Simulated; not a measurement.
# How long does PBE0 take for Cu3Te6?

Cu3Te6 has 9 atoms, and is taken here with a charge of +1 and with spin multiplicity 1. A run at the PBE0-D4/def2-SVP level (249 basis functions) finished in 28 s, on 4 threads of an Arm Neoverse V2. Every run below took under a minute.

Neighbour distances: Te–Te 2.76 to 2.84 Å, Cu–Te 2.51 to 2.71 Å, Cu–Cu 2.49 to 2.55 Å. Single points, computed with an electronic-structure code. Settings: def2-SVP (249 functions); no search from other starts; core potential. Hardware for each run: 4 threads of an Arm Neoverse V2.

| Method | Energy (hartree) | HOMO–LUMO gap (eV) | Wall time | Notes |
| --- | --- | --- | --- | --- |
| PBE-D4 | −6528.39203 | 0.23 | 11 s | started from an earlier run |
| B97M-V | −6528.02787 | 0.34 | 52 s | started from an earlier run |
| PBE0-D4 | −6528.45865 | 1.26 | 28 s |  |

No ratio to PBE-D4 is drawn for B97M-V or PBE0-D4, because of different settings or a start from an earlier run.

The PBE0-D4 run was launched with `dft run in.yaml --threads 4 --pin off --events-out ev --progress --plain --max-ram 6963MiB`.

Times are wall-clock times, each measured once on a shared host, where other jobs can slow it. The times of the program are those of a development build of December 2026. Results belong to these settings; their convergence is not shown here.
